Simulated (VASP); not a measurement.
# The cost of calculations on ThAgAs

The system is a crystal of composition ThAgAs. A run at the PBE0 level (6 atoms, 3×3×1 k mesh) needed 9.9 min in VASP, with 1 MPI rank on an Intel Xeon Platinum 8375C (Ice Lake).

Cell: 6 atoms, space group P6_3/mmc, edges of 4.488, 4.488 and 8.654 Å, angles of 90°, 90° and 120°, 25.15 Å³ per atom. Single points with forces and stress, computed with VASP 6.6.1. Settings: no spin polarisation. Each one ran with 1 MPI rank on an Intel Xeon Platinum 8375C (Ice Lake).

| Method | Basis | k mesh | Gap (eV) | Pressure (GPa) | Wall time | Notes |
| --- | --- | --- | --- | --- | --- | --- |
| PBE | PAW (Ag, As, Th), 500 eV | 9×9×4 | none | −7.1 | 5.8 min | also fields on a grid |
| PBE0 | PAW (Ag, As, Th), 400 eV | 3×3×1 | 1.10 | −8.7 | 9.9 min |  |

No cost ratio is given, since the runs differ in settings. The time of PBE0 includes a first step with PBE, which took 20 s.

Each step of the PBE0 run was launched with `mpirun -np 1 vasp_std > vasp.out`.

Each time is the wall time of a single run on a host shared with other jobs, which makes it rough. Gaps are read on the k mesh, which can miss the band edges. The 3×3×1 mesh is coarse, and a denser one would cost more. The results hold for the settings shown, and need not be converged.
